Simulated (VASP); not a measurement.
# Timings for Ag: PBE, r²SCAN and more

The system is a crystal of composition Ag. A run at the r²SCAN level (2 atoms, 22×22×22 k mesh) took 39 min in VASP, with 1 MPI rank on an Intel Xeon.

Starting cell: 4 atoms, space group Cmce, edges of 5.420, 5.420 and 4.312 Å, angles of 90°, 90° and 145°, 18.16 Å³ per atom. Relaxations of cell and atoms, computed with VASP 6.6.1. Settings: plane waves to 600 eV with PAW (Ag); a 6×6×4 k mesh; no spin polarisation.
- PBE: 19 min with 1 MPI rank on an AMD EPYC 9R45 (Zen 5); relaxed volume 18.83 Å³/atom, no gap
- PBEsol: 31 min with 1 MPI rank on an Intel Xeon Platinum 8375C (Ice Lake); relaxed volume 17.54 Å³/atom, no gap

No cost ratio is given, since the runs differ in hardware.

Another cell: 2 atoms, space group Fmmm, edges of 5.736, 5.392 and 2.825 Å, angles of 82.2°, 68.6° and 29.2°, 18.19 Å³ per atom. Single point with forces, stress and fields on a grid, run with VASP 6.6.1. Settings: plane waves to 520 eV with PAW (Ag); a 22×22×22 k mesh; no spin polarisation. r²SCAN took 39 min with 1 MPI rank on an Intel Xeon. Result: no gap, pressure 0.2 GPa.

The time of r²SCAN includes a first step with PBE, which took 7.5 min.

Each step of the r²SCAN run was launched with `mpirun -np 1 vasp_std > vasp.out`.

Times are wall-clock times, each measured once on a host shared with other jobs, which makes it rough. Results belong to these settings; their convergence is not shown here.
